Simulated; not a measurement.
# What HF and r²SCAN cost for C4H8SSi

C4H8SSi (SMILES C#CC[SiH2]CS) has 14 atoms, and is taken here as neutral and with spin multiplicity 1. A run at the r²SCAN-D4/def2-SVP level (132 basis functions) needed 5.1 s, on 2 threads of an Arm Neoverse N1. Every run below took under ten seconds.

Neighbour distances include: C–S 1.83 Å, Si–C 1.91 Å, C–C 1.20 to 1.44 Å, S–H 1.33 Å. Single points, computed with an electronic-structure code. Each run used 2 threads of an Arm Neoverse N1.

| Method | Basis | Energy (hartree) | HOMO–LUMO gap (eV) | Wall time | Notes |
| --- | --- | --- | --- | --- | --- |
| r²SCAN-D4 | def2-SVP (132 functions) | −844.37126 | 5.57 | 5.1 s | no search from other starts |
| HF | STO-3G (46 functions) | −832.98759 | – | 0.46 s |  |

No cost ratio is given, since the runs differ in settings.

The r²SCAN-D4/def2-SVP run was launched with `dft run input.yaml --threads 2 --pin off --max-ram 5220MiB --events-out events.jsonl --progress --plain --runs-dir runs`.

Times are wall-clock times, each measured once on a shared host, where other jobs can slow it. The program was a development build of December 2026, and later builds may differ in speed. Unless noted, its times include a search for a lower state from other starts. Results belong to these settings; their convergence is not shown here.
